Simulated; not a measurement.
# What PBE0 and CCSD(T) cost for GaSi2H2ClF2

GaSi2H2ClF2 (SMILES F[SiH](F)[SiH](Cl)[Ga]) has 8 atoms, and is taken here as neutral and with spin multiplicity 1. A run at the CCSD(T)/def2-SVP level (124 basis functions) took 11 s, on 2 threads of an Intel Xeon 6975P-C (Granite Rapids). Every run below took under a minute.

Neighbour distances include: Ga–Si 2.59 Å, Si–Cl 2.19 Å, Si–Si 2.33 Å, Si–F 1.63 Å. Single points, run with an electronic-structure code. Each one ran with 2 threads of an Intel Xeon 6975P-C (Granite Rapids).
- PBE0 (def2-SVPD, 175 functions; also forces): 5.1 s; energy −3163.55176 hartree, HOMO–LUMO gap 3.90 eV, dipole 2.83 D
- MP2 (def2-TZVPP, 264 functions; 26 frozen orbitals): 7.2 s; energy −3162.07328 hartree, correlation energy −1.11724 hartree
- CCSD(T) (def2-SVP, 124 functions; 26 frozen orbitals): 11 s; energy −3161.00941 hartree, correlation energy −0.93278 hartree

No ratio to PBE0/def2-SVPD is drawn for MP2/def2-TZVPP or CCSD(T)/def2-SVP, since the runs differ in settings.

The CCSD(T)/def2-SVP run was launched with `dft run input.yaml --threads 2 --pin off --max-ram 4350MiB --events-out events.jsonl --progress --plain --runs-dir runs`.

Each time is the wall time of a single run on a host shared with other jobs, which makes it rough. The times of the program are those of a development build of December 2026. Unless noted, its times include a search for a lower state from other starts. Results belong to these settings; their convergence is not shown here.
